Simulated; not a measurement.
The cost of calculations on CH9NSiSn

CH9NSiSn (SMILES C[SiH2][NH][SnH3]) has 13 atoms, and is taken here as neutral and with spin multiplicity 1. A run at the CCSD(T)/def2-TZVPP level (280 basis functions) took 5.8 min, on 4 threads of an Arm Neoverse V2. Every run below took under ten minutes.

Neighbour distances include: Sn–N 2.02 Å, Si–N 1.72 Å, Si–C 1.87 Å, Sn–H 1.70 to 1.71 Å. Single points, run with an electronic-structure code. Settings: core potential. Each run used 4 threads of an Arm Neoverse V2.

Method     Basis                       Energy (hartree)  Correlation energy (hartree)  HOMO–LUMO gap (eV)  Dipole (D)  Wall time  Notes
PBE-D4     def2-TZVPP (280 functions)  −601.84235        –                             4.66                0.98        3.2 s      also forces
r²SCAN-D4  def2-TZVPP (280 functions)  −602.12654        –                             5.33                1.01        6.0 s      also forces
B3LYP-D4   def2-TZVPP (280 functions)  −602.25119        –                             6.32                0.99        6.5 s      also forces
PBE0-D4    def2-TZVPP (280 functions)  −601.90017        –                             6.78                –           3.9 s
ωB97X-V    def2-TZVPP (280 functions)  −602.04049        –                             10.97               –           11 s
B2PLYP     def2-TZVPP (280 functions)  −601.70930        –                             –                   –           7.5 s      11 frozen orbitals
MP2        def2-QZVPP (536 functions)  −601.03472        −1.10691                      –                   –           31 s       11 frozen orbitals
CCSD(T)    def2-TZVPP (280 functions)  −600.84559        −0.93418                      –                   –           5.8 min    11 frozen orbitals

At the same numerical settings on the same kind of machine, r²SCAN-D4/def2-TZVPP took about 1.9 times as long as PBE-D4/def2-TZVPP, and B3LYP-D4/def2-TZVPP about 2.0 times. No ratio to PBE-D4/def2-TZVPP is drawn for the other higher levels, since the runs differ in settings.

The CCSD(T)/def2-TZVPP run was launched with:
    dft run in.yaml --threads 4 --pin off --events-out ev --progress --plain --max-ram 10444MiB

Times are wall-clock times, each measured once on a host shared with other jobs, which makes it rough. The times of the program are those of a development build of December 2026. Unless noted, its times include a search for a lower state from other starts. The results hold for the settings shown, and need not be converged.
